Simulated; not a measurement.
# Na8H7 at 7 levels of theory: results, times and hardware

Na8H7 has 15 atoms, and is taken here with a charge of +1 and with spin multiplicity 1. A run at the CCSD(T)/def2-SVP level (155 basis functions) needed 2.6 min, on 4 threads of an Arm Neoverse V2, building on an earlier run.

Neighbour distances: Na–Na 3.02 to 3.19 Å, Na–H 2.09 to 2.40 Å. Single points, computed with an electronic-structure code. Settings: no search from other starts; started from an earlier run. Hardware for each run: 4 threads of an Arm Neoverse V2.

| Method | Basis | Energy (hartree) | Correlation energy (hartree) | HOMO–LUMO gap (eV) | Wall time | Notes |
| --- | --- | --- | --- | --- | --- | --- |
| PBE-D4 | def2-TZVP (298 functions) | −1301.50708 | – | 3.52 | 8.0 s | also forces |
| r²SCAN-D4 | def2-TZVP (298 functions) | −1302.21415 | – | 4.25 | 17 s |  |
| HSE06-D4 | def2-TZVP (298 functions) | −1301.59267 | – | 4.48 | 12 s |  |
| PBE0-D4 | def2-TZVP (298 functions) | −1301.63641 | – | 5.18 | 14 s |  |
| ωB97M-V | def2-TZVP (298 functions) | −1302.30672 | – | 7.98 | 38 s |  |
| MP2 | def2-TZVP (298 functions) | −1300.30224 | −1.48211 | – | 12 s | 8 frozen orbitals |
| CCSD(T) | def2-SVP (155 functions) | −1298.57292 | −0.22268 | – | 2.6 min | 8 frozen orbitals |

No ratio to PBE-D4/def2-TZVP is drawn for the higher levels, since the runs differ in settings.

The CCSD(T)/def2-SVP run was launched with `dft run in.yaml --threads 4 --pin off --events-out ev --progress --plain --max-ram 4787MiB`.

Times are wall-clock times, each measured once on a shared host, where other jobs can slow it. The program was a development build of December 2026, and later builds may differ in speed. The results hold for the settings shown, and need not be converged.
